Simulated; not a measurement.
# How long does HSE06 take for Cu17Ga16Se31?

The system is a supercell of composition Cu17Ga16Se31. A run at the HSE06 level (64 atoms, 1×1×1 shifted k mesh) needed 1.8 min, on one NVIDIA GB200 GPU and 8 threads of an Arm Neoverse V2. Every run below took under five minutes.

Cell: 64 atoms, edges of 11.140, 11.140 and 11.071 Å, angles of 90°, 21.47 Å³ per atom. Single point with forces, populations and analysis of states, computed with an electronic-structure code. Settings: plane waves to 420 eV with PAW; a 1×1×1 shifted k mesh; spin-polarised; symmetry off. HSE06 took 1.8 min on one NVIDIA GB200 GPU and 8 threads of an Arm Neoverse V2. Result: largest force 0.489 eV/Å.

At one k point in this cell, the results of HSE06 may be off.

Starting cell: 64 atoms, edges of 11.140, 11.140 and 11.071 Å, angles of 90°, 21.47 Å³ per atom. Its atoms' positions may differ from those above. Relaxation of the atoms, run with an electronic-structure code. Further output: populations. Settings: plane waves to 420 eV with PAW; a 1×1×1 shifted k mesh; spin-polarised; symmetry off. PBEsol took 11 s on one NVIDIA GB200 GPU and 8 threads of an Arm Neoverse V2. Result: gap 0.17 eV, net moment 1.00 μB.

The HSE06 run was launched with `dft run in.yaml --threads 8 --pin off --max-ram 118750MiB --runs-dir r --events-out ev --progress --plain --backend cuda --devices 0, --max-vram 170GiB`.

Times are wall-clock times, each measured once on a host shared with other jobs, which makes it rough. Other jobs may have used the GPU too. The times of the program are those of a development build of December 2026. With spin, its times can include a search for a lower state. Gaps lie between the cell's highest filled and lowest empty level on the k mesh. Results belong to these settings; their convergence is not shown here.
